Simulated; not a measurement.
# The cost of calculations on InSn2

InSn2 has 3 atoms, and is taken here with a charge of −1 and with spin multiplicity 1. A run at the PBE0-D4/def2-TZVPD level (168 basis functions) took 4.5 s, on 4 threads of an Arm Neoverse N1, building on an earlier run. Every run below took under ten seconds.

Neighbour distances: Sn–Sn 2.73 Å, In–Sn 2.90 to 3.42 Å. Single points, computed with an electronic-structure code. Settings: def2-TZVPD (168 functions); no search from other starts; core potential; started from an earlier run. Each one ran with 4 threads of an Arm Neoverse N1.

| Method | Energy (hartree) | HOMO–LUMO gap (eV) | Wall time |
| --- | --- | --- | --- |
| PBE-D4 | −618.86809 | 0.63 | 2.8 s |
| r²SCAN-D4 | −619.08340 | 0.81 | 6.0 s |
| PBE0-D4 | −618.86857 | 1.82 | 4.5 s |

No ratio to PBE-D4 is drawn for r²SCAN-D4 or PBE0-D4, because of a start from an earlier run. The highest filled level lies above zero in at least one run, where the extra charge is then held only by the finite basis.

The PBE0-D4 run was launched with `dft run in.yaml --threads 4 --pin off --events-out ev --progress --plain --max-ram 3916MiB`.

Each time is the wall time of a single run on a shared host, where other jobs can slow it. The times of the program are those of a development build of December 2026. The results hold for the settings shown, and need not be converged.
